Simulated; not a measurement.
# What PBE and B3LYP cost for CH7B2NOSi

CH7B2NOSi (SMILES BB1OCN1[SiH3]) has 13 atoms, and is taken here as neutral and with spin multiplicity 1. A geometry optimisation at the B3LYP/def2-SVP level (123 basis functions) finished in 1.8 min, on 2 threads of an Intel Xeon Platinum 8259CL (Cascade Lake). Every run below took under five minutes.

Neighbour distances at the start include: Si–N 1.80 Å, C–O 1.35 Å, B–O 1.48 Å, C–N 1.50 Å. Geometry optimisations, run with an electronic-structure code. Settings: def2-SVP (123 functions).
- PBE-D4: 34 s on 4 threads of an Arm Neoverse V2; energy −510.81105 hartree, dipole 2.11 D
- B3LYP: 1.8 min on 2 threads of an Intel Xeon Platinum 8259CL (Cascade Lake); energy −511.27413 hartree, dipole 1.52 D

No cost ratio is given, since the runs differ in hardware and settings.

The B3LYP run was launched with `dft run input.yaml --threads 2 --pin off --max-ram 3072MiB --backend cpu --events-out ev --progress --plain --runs-dir out`.

Times are wall-clock times, each measured once on a shared host, where other jobs can slow it. The program was a development build of December 2026, and later builds may differ in speed. Unless noted, its times include a search for a lower state from other starts. Results belong to these settings; their convergence is not shown here.
